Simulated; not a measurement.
# Timings for CH2Au: PBE, PBE0 and more

CH2Au (SMILES [CH2]=[Au+]) has 4 atoms, and is taken here with a charge of +1 and with spin multiplicity 1. A run at the PBE0-D4/def2-SVP level (56 basis functions) took 2.1 s, on 2 threads of an Intel Xeon at 2.5 GHz (Skylake/Cascade Lake).

Neighbour distances: Au–C 1.88 Å, C–H 1.09 Å. Single points, run with an electronic-structure code. Settings: core potential. Each run used 2 threads of an Intel Xeon at 2.5 GHz (Skylake/Cascade Lake).

| Method | Basis | Energy (hartree) | Wall time | Notes |
| --- | --- | --- | --- | --- |
| LDA | def2-TZVPP | −174.09574 | 3.0 s |  |
| PBE-D4 | def2-TZVPP | −174.66603 | 3.5 s |  |
| r²SCAN-D4 | def2-TZVPP | −174.70978 | 5.7 s |  |
| B3LYP-D4 | def2-TZVPP | −174.73085 | 4.9 s |  |
| PBE0-D4 | def2-SVP (56 functions) | −174.56587 | 2.1 s |  |
| ωB97M-V | def2-TZVPP | −174.56410 | 10 s |  |
| B2PLYP | def2-TZVPP | −174.50075 | 6.6 s | 1 frozen orbital |

With matching settings and hardware, r²SCAN-D4/def2-TZVPP took about 1.6 times as long as PBE-D4/def2-TZVPP, ωB97M-V/def2-TZVPP about 2.9 times and B2PLYP/def2-TZVPP about 1.9 times. No ratio to PBE-D4/def2-TZVPP is drawn for PBE0-D4/def2-SVP, since the runs differ in settings.

The PBE0-D4/def2-SVP run was launched with `dft run input.yaml --threads 2 --pin off --max-ram 5120MiB --backend cpu --events-out ev --progress --plain --runs-dir out`.

Times are wall-clock times, each measured once on a shared host, where other jobs can slow it. The times of the program are those of a development build of December 2026. Unless noted, its times include a search for a lower state from other starts. Results belong to these settings; their convergence is not shown here.
